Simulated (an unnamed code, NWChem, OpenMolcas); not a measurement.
# C2H6BFN at 11 levels of theory: results, times and hardware

C2H6BFN has 11 atoms, and is taken here with a charge of +1 and with spin multiplicity 1. A run at the CCSD(T)/def2-SVP level (100 basis functions) took 17 min in OpenMolcas, on 1 thread of an Intel Xeon Platinum 8259CL (Cascade Lake).

Neighbour distances include: B–F 1.34 Å, C–N 1.38 to 1.45 Å, B–N 1.41 Å, C–H 1.08 to 1.09 Å. Single points, run with OpenMolcas 26.06. Settings: def2-SVP (100 functions). Hardware for each run: 1 thread of an Intel Xeon Platinum 8259CL (Cascade Lake).

| Method | Energy (hartree) | Correlation energy (hartree) | HOMO–LUMO gap (eV) | Wall time | Notes |
| --- | --- | --- | --- | --- | --- |
| PBE | −258.53112 | – | 3.38 | 66 s |  |
| SVWN5 | −256.73341 | – | 3.25 | 53 s |  |
| TPSS | −258.89082 | – | 3.77 | 1.7 min |  |
| r²SCAN | −258.69978 | – | 3.94 | 1.8 min |  |
| HF | −257.41100 | – | 13.63 | 14 s |  |
| B3LYP | −258.85261 | – | 5.62 | 80 s |  |
| M06-2X | −258.73359 | – | 8.72 | 87 s |  |
| PBE0 | −258.55260 | – | 6.09 | 65 s |  |
| B2PLYP | −258.59726 | – | – | 57 s | 5 frozen orbitals |
| MP2 | −258.10284 | −0.69184 | – | 16 s | 5 frozen orbitals |
| CCSD(T) | −258.17064 | −0.75964 | – | 17 min | 5 frozen orbitals; Cholesky decomposition |

On like hardware and at like settings, PBE0 took about as long as PBE, B2PLYP about 0.87 times as long and MP2 about 0.24 times as long. A ratio under one can come from fewer iterations or a quieter host. No ratio to PBE is drawn for CCSD(T), since the runs differ in settings.

The geometry is the same as above. Single points, computed with the unnamed code. Settings: def2-SVP (100 functions). Each run used 1 thread of an Arm Neoverse V1.

| Method | Energy (hartree) | Correlation energy (hartree) | HOMO–LUMO gap (eV) | Notes |
| --- | --- | --- | --- | --- |
| PBE | −258.53112 | – | 3.38 |  |
| r²SCAN | −258.69978 | – | 3.94 |  |
| HF | −257.41100 | – | 13.63 |  |
| PBE0 | −258.55260 | – | 6.09 |  |
| MP2 | −258.10284 | −0.69184 | – | 5 frozen orbitals |
| CCSD(T) | −258.17064 | −0.75964 | – | 5 frozen orbitals |

MP2 gives 91 % of the correlation energy of CCSD(T).

The geometry is the same as above. Single points, run with NWChem 7.3.0. Settings: def2-SVP (100 functions). Each run used 1 thread of an Intel Xeon 6975P-C (Granite Rapids).

| Method | Energy (hartree) | Correlation energy (hartree) | HOMO–LUMO gap (eV) | Notes |
| --- | --- | --- | --- | --- |
| PBE | −258.53112 | – | 3.38 |  |
| B3LYP | −258.85261 | – | 5.62 |  |
| CCSD(T) | −258.17064 | −0.75964 | – | 5 frozen orbitals |

The CCSD(T) (OpenMolcas) run was launched with `pymolcas test.inp > test.log`.

Times are wall-clock times, each measured once on a shared host, where other jobs can slow it. The unnamed code was a development build of December 2026. Results belong to these settings; their convergence is not shown here.
